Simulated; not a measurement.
# BSi2NH6F2 at 11 levels of theory: results, times and hardware

BSi2NH6F2 (SMILES FB(F)N([SiH3])[SiH3]) has 12 atoms, and is taken here as neutral and with spin multiplicity 1. A run at the CCSD(T)/def2-TZVPP level (292 basis functions) needed 6.3 min, on 4 threads of an Arm Neoverse V2. Every run below took under ten minutes.

Neighbour distances: Si–N 1.75 to 1.76 Å, B–F 1.33 Å, B–N 1.41 Å, Si–H 1.48 to 1.49 Å. Single points, run with an electronic-structure code. Each run used 4 threads of an Arm Neoverse V2.

| Method | Basis | Energy (hartree) | Correlation energy (hartree) | HOMO–LUMO gap (eV) | Dipole (D) | Wall time | Notes |
| --- | --- | --- | --- | --- | --- | --- | --- |
| LDA | def2-TZVPP (292 functions) | −857.87259 | – | 5.85 | – | 2.1 s |  |
| revPBE-D4 | def2-TZVPP (292 functions) | −862.02552 | – | 6.10 | – | 2.7 s |  |
| B97M-V | def2-TZVPP (292 functions) | −862.01087 | – | 6.60 | – | 12 s |  |
| r²SCAN-D4 | def2-TZVPP (292 functions) | −862.04754 | – | 6.73 | 1.55 | 7.0 s | also forces |
| HSE06-D4 | def2-TZVPP (292 functions) | −861.66907 | – | 7.42 | – | 4.6 s |  |
| PBE0-D4 | def2-TZVPP (292 functions) | −861.69570 | – | 8.20 | – | 4.1 s |  |
| r²SCAN0-D4 | def2-TZVPP (292 functions) | −862.00926 | – | 8.65 | – | 7.0 s |  |
| PBE-QIDH | def2-TZVPP (292 functions) | −861.49079 | – | – | – | 7.5 s | 14 frozen orbitals |
| MP2 | def2-QZVPP (548 functions) | −860.90297 | −1.13216 | – | – | 32 s | 14 frozen orbitals |
| RPA@PBE | def2-TZVPP (292 functions) | −861.36966 | −1.71262 | – | – | 7.5 s | 14 frozen orbitals |
| CCSD(T) | def2-TZVPP (292 functions) | −860.86601 | −1.12656 | – | – | 6.3 min | 14 frozen orbitals |

On like hardware and at like settings, PBE-QIDH/def2-TZVPP took about 2.8 times as long as revPBE-D4/def2-TZVPP, RPA@PBE/def2-TZVPP about 2.8 times and CCSD(T)/def2-TZVPP about 140 times. No ratio to revPBE-D4/def2-TZVPP is drawn for r²SCAN-D4/def2-TZVPP or MP2/def2-QZVPP, since the runs differ in settings.

The CCSD(T)/def2-TZVPP run was launched with `dft run in.yaml --threads 4 --pin off --events-out ev --progress --plain --max-ram 11315MiB`.

Times are wall-clock times, each measured once on a shared host, where other jobs can slow it. The times of the program are those of a development build of December 2026. Unless noted, its times include a search for a lower state from other starts. Results belong to these settings; their convergence is not shown here.
